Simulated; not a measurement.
# How long does CCSD(T) take for C2H8GeSi?

C2H8GeSi has 12 atoms, and is taken here as neutral and with spin multiplicity 1. A run at the CCSD(T)/def2-TZVPP level (264 basis functions) finished in 2.1 min, on 4 threads of an Intel Xeon Platinum 8259CL (Cascade Lake).

Neighbour distances include: Ge–Si 2.70 Å, Ge–C 1.99 Å, Si–C 1.89 Å, Ge–H 1.54 Å. Single points, run with an electronic-structure code. Hardware for each run: 4 threads of an Intel Xeon Platinum 8259CL (Cascade Lake).

| Method | Basis | Energy (hartree) | Correlation energy (hartree) | HOMO–LUMO gap (eV) | Dipole (D) | Wall time | Notes |
| --- | --- | --- | --- | --- | --- | --- | --- |
| BLYP-D4 | def2-TZVPP (264 functions) | −2447.56505 | – | 5.68 | – | 2.5 s |  |
| revPBE-D4 | def2-TZVPP (264 functions) | −2447.33354 | – | 5.75 | – | 2.5 s |  |
| B97M-V | def2-TZVPP (264 functions) | −2447.09781 | – | 6.19 | – | 8.5 s |  |
| r²SCAN-D4 | def2-TZVPP (264 functions) | −2447.46911 | – | 6.27 | 0.33 | 5.5 s | also forces |
| HSE06-D4 | def2-TZVPP (264 functions) | −2447.06518 | – | 6.86 | – | 4.2 s |  |
| PBE0-D4 | def2-TZVPP (264 functions) | −2447.07737 | – | 7.62 | – | 3.8 s |  |
| r²SCANh-D4 | def2-TZVPP (264 functions) | −2447.45799 | – | 6.96 | – | 6.0 s |  |
| B2PLYP | def2-TZVPP (264 functions) | −2446.98120 | – | – | – | 6.5 s | 16 frozen orbitals |
| MP2 | def2-QZVPP (513 functions) | −2445.80515 | −1.02749 | – | – | 29 s | 16 frozen orbitals |
| RPA@PBE | def2-TZVPP (264 functions) | −2445.90535 | −1.24479 | – | – | 6.0 s | 16 frozen orbitals |
| CCSD(T) | def2-TZVPP (264 functions) | −2445.53182 | −0.80856 | – | – | 2.1 min | 16 frozen orbitals |

On like hardware and at like settings, B2PLYP/def2-TZVPP took about 2.6 times as long as BLYP-D4/def2-TZVPP, RPA@PBE/def2-TZVPP about 2.4 times and CCSD(T)/def2-TZVPP about 52 times. No ratio to BLYP-D4/def2-TZVPP is drawn for r²SCAN-D4/def2-TZVPP or MP2/def2-QZVPP, since the runs differ in settings.

The CCSD(T)/def2-TZVPP run was launched with `dft run in.yaml --threads 4 --pin off --events-out ev --progress --plain --max-ram 10444MiB`.

Each time is the wall time of a single run on a host shared with other jobs, which makes it rough. The times of the program are those of a development build of December 2026. Unless noted, its times include a search for a lower state from other starts. Results belong to these settings; their convergence is not shown here.
